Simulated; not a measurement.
# What r²SCAN and CCSD(T) cost for C6H12O2

C6H12O2 (SMILES CCCC(C)OC=O) has 20 atoms, and is taken here as neutral and with spin multiplicity 1. A run at the CCSD(T)/def2-SVP level (172 basis functions) took 1.7 min, on 4 threads of an Arm Neoverse V1. Every run below took under five minutes.

Neighbour distances: C–O 1.20 to 1.46 Å, C–C 1.52 to 1.53 Å, C–H 1.10 to 1.11 Å. Single points, computed with an electronic-structure code. Hardware for each run: 4 threads of an Arm Neoverse V1.

| Method | Basis | Energy (hartree) | Correlation energy (hartree) | Wall time | Notes |
| --- | --- | --- | --- | --- | --- |
| MP2 | def2-TZVPP (416 functions) | −385.58255 | −1.49613 | 22 s | 8 frozen orbitals |
| CCSD(T) | def2-SVP (172 functions) | −384.97921 | −1.32937 | 1.7 min | 8 frozen orbitals |

No cost ratio is given, since the runs differ in settings.

Another geometry was used too. Neighbour distances: C–O 1.20 to 1.44 Å, C–C 1.52 to 1.53 Å, C–H 1.09 to 1.10 Å. Single point, run with an electronic-structure code. Settings: def2-SVP (172 functions); no search from other starts. r²SCAN-D4 took 2.5 s on 4 threads of an Arm Neoverse V1. Result: energy −385.81926 hartree.

The CCSD(T)/def2-SVP run was launched with `dft run input.yaml --threads 4 --pin off --max-ram 8700MiB --events-out events.jsonl --progress --plain --runs-dir runs`.

Times are wall-clock times, each measured once on a host shared with other jobs, which makes it rough. The times of the program are those of a development build of December 2026. Unless noted, its times include a search for a lower state from other starts. Results belong to these settings; their convergence is not shown here.
